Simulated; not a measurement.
How long does CCSD(T) take for CH3KO?

CH3KO (SMILES [CH2]1[OH+][K-]1) has 6 atoms, and is taken here as neutral and with spin multiplicity 1. A run at the CCSD(T)/def2-TZVPP level (137 basis functions) needed 39 s, on 1 thread of an Intel Xeon at 2.5 GHz (Skylake/Cascade Lake).

Neighbour distances include: K–O 2.46 Å, K–C 2.61 Å, C–O 1.48 Å, O–H 0.96 Å. Single points, computed with an electronic-structure code. Each one ran with 1 thread of an Intel Xeon at 2.5 GHz (Skylake/Cascade Lake).

Method   Basis                       Energy (hartree)  Correlation energy (hartree)  HOMO–LUMO gap (eV)  Dipole (D)  Wall time  Notes
PBE0     def2-TZVPD (140 functions)  −714.75405        –                             2.66                6.40        11 s       also forces
CCSD(T)  def2-TZVPP (137 functions)  −714.25743        −0.64024                      –                   –           39 s       7 frozen orbitals

No cost ratio is given, since the runs differ in settings.

Another geometry was used too. Neighbour distances include: K–O 2.49 Å, K–C 2.59 Å, C–O 1.47 Å, O–H 0.97 Å. Single point, computed with an electronic-structure code. Settings: def2-SVP (67 functions); no search from other starts. r²SCAN-D4 took 8.3 s on 1 thread of an Intel Xeon at 2.5 GHz (Skylake/Cascade Lake). Result: energy −714.73750 hartree.

A busy host probably lengthened the run of r²SCAN-D4.

The CCSD(T)/def2-TZVPP run was launched with:
    dft run input.yaml --threads 1 --pin off --max-ram 2610MiB --events-out events.jsonl --progress --plain --runs-dir runs

Times are wall-clock times, each measured once on a shared host, where other jobs can slow it. The program was a development build of December 2026, and later builds may differ in speed. Unless noted, its times include a search for a lower state from other starts. Results belong to these settings; their convergence is not shown here.
